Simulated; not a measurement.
What PBE and r²SCAN cost for SrPb3Se4

The system is a crystal of composition SrPb3Se4. A run at the r²SCAN level (8 atoms, 6×6×6 k mesh) took 32 s, on 2 threads of an Arm Neoverse V2. Every run below took under a minute.

Cell: 8 atoms, space group I4/mmm, edges of 7.602 Å, angles of 131.9°, 131.9° and 70.5°, 29.86 Å³ per atom. Single points with forces and stress, run with an electronic-structure code. Settings: a 6×6×6 k mesh; no spin polarisation. Hardware for each run: 2 threads of an Arm Neoverse V2.

Method  Basis        Gap (eV)  Pressure (GPa)  Largest force (eV/Å)  Wall time  Notes
PBE     PAW, 420 eV  0.74      0.8             0.011                 20 s       also bands on a path
r²SCAN  PAW, 500 eV  1.02      0.0             0.000                 32 s

No ratio is drawn from the two times, since the runs differ in settings.

The r²SCAN run was launched with:
    dft run input.yaml --threads 2 --pin off --max-ram 3686MiB --backend cpu --events-out ev --progress --plain --runs-dir out

Each time is the wall time of a single run on a shared host, where other jobs can slow it. The program was a development build of December 2026, and later builds may differ in speed. Gaps are read on the k mesh, which can miss the band edges. The results hold for the settings shown, and need not be converged.
